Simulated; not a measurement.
What HF and r²SCAN cost for C7H7ClF

C7H7ClF (SMILES C=CC1=C[C+](Cl)CC1F) has 16 atoms, and is taken here with a charge of +1 and with spin multiplicity 1. A run at the r²SCAN-D4/def2-SVP level (165 basis functions) took 2.6 s, on 4 threads of an Arm Neoverse V1.

Neighbour distances: C–Cl 1.66 Å, C–F 1.36 Å, C–C 1.35 to 1.54 Å, C–H 1.08 to 1.10 Å. Single points, computed with an electronic-structure code. Hardware for each run: 4 threads of an Arm Neoverse V1.

Method     Basis                     Energy (hartree)  Wall time  Notes
r²SCAN-D4  def2-SVP (165 functions)  −830.03604        2.6 s      no search from other starts
HF         STO-3G (56 functions)     −818.26254        0.26 s

No cost ratio is given, since the runs differ in settings.

The r²SCAN-D4/def2-SVP run was launched with:
    dft run input.yaml --threads 4 --pin off --max-ram 7830MiB --events-out events.jsonl --progress --plain --runs-dir runs

Each time is the wall time of a single run on a shared host, where other jobs can slow it. The times of the program are those of a development build of December 2026. Unless noted, its times include a search for a lower state from other starts. Results belong to these settings; their convergence is not shown here.
